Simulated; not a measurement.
# The cost of calculations on Rh10As4P

The system is a crystal of composition Rh10As4P. A run at the r²SCAN level (15 atoms, 12×12×12 k mesh) needed 4.5 min, on 4 threads of an Arm Neoverse V1.

Cell: 15 atoms, space group R-3m, edges of 16.756 Å, angles of 13.8°, 15.61 Å³ per atom. Single points with forces and stress, computed with an electronic-structure code. Settings: no spin polarisation.
- PBE (plane waves to 420 eV with PAW; 6×6×6 mesh): 38 s on 4 threads of an Intel Xeon at 2.5 GHz (Skylake/Cascade Lake); no gap, pressure −2.2 GPa, largest force 0.068 eV/Å
- r²SCAN (plane waves to 500 eV with PAW; 12×12×12 mesh; also populations): 4.5 min on 4 threads of an Arm Neoverse V1; no gap, pressure −6.9 GPa, largest force 0.095 eV/Å

No ratio is drawn from the two times, since the runs differ in hardware and settings.

The r²SCAN run was launched with `dft run input.yaml --threads 4 --pin off --max-ram 7168MiB --backend cpu --events-out ev --progress --plain --runs-dir out`.

Times are wall-clock times, each measured once on a host shared with other jobs, which makes it rough. The times of the program are those of a development build of December 2026. The results hold for the settings shown, and need not be converged.
